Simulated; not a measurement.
# C2H6FSi: results and run times by method

C2H6FSi (SMILES FCC[SiH2]) has 10 atoms, and is taken here as neutral and with spin multiplicity 2. A run at the r²SCAN-D4/def2-SVP level (90 basis functions) took 3.9 s, on 1 thread of an Intel Xeon Platinum 8259CL (Cascade Lake). Every run below took under ten seconds.

Neighbour distances include: Si–C 1.91 Å, C–F 1.38 Å, C–C 1.52 Å, Si–H 1.45 to 1.46 Å. Single points, computed with an electronic-structure code. Settings: unrestricted. Each run used 1 thread of an Intel Xeon Platinum 8259CL (Cascade Lake).

| Method | Basis | Energy (hartree) | Wall time | Notes |
| --- | --- | --- | --- | --- |
| r²SCAN-D4 | def2-SVP (90 functions) | −468.74847 | 3.9 s | no search from other starts |
| HF | STO-3G (30 functions) | −461.89006 | 0.36 s |  |

No ratio is drawn from the two times, since the runs differ in settings.

The r²SCAN-D4/def2-SVP run was launched with `dft run input.yaml --threads 1 --pin off --max-ram 2610MiB --events-out events.jsonl --progress --plain --runs-dir runs`.

Each time is the wall time of a single run on a host shared with other jobs, which makes it rough. The program was a development build of December 2026, and later builds may differ in speed. Unless noted, its times include a search for a lower state from other starts. The results hold for the settings shown, and need not be converged.
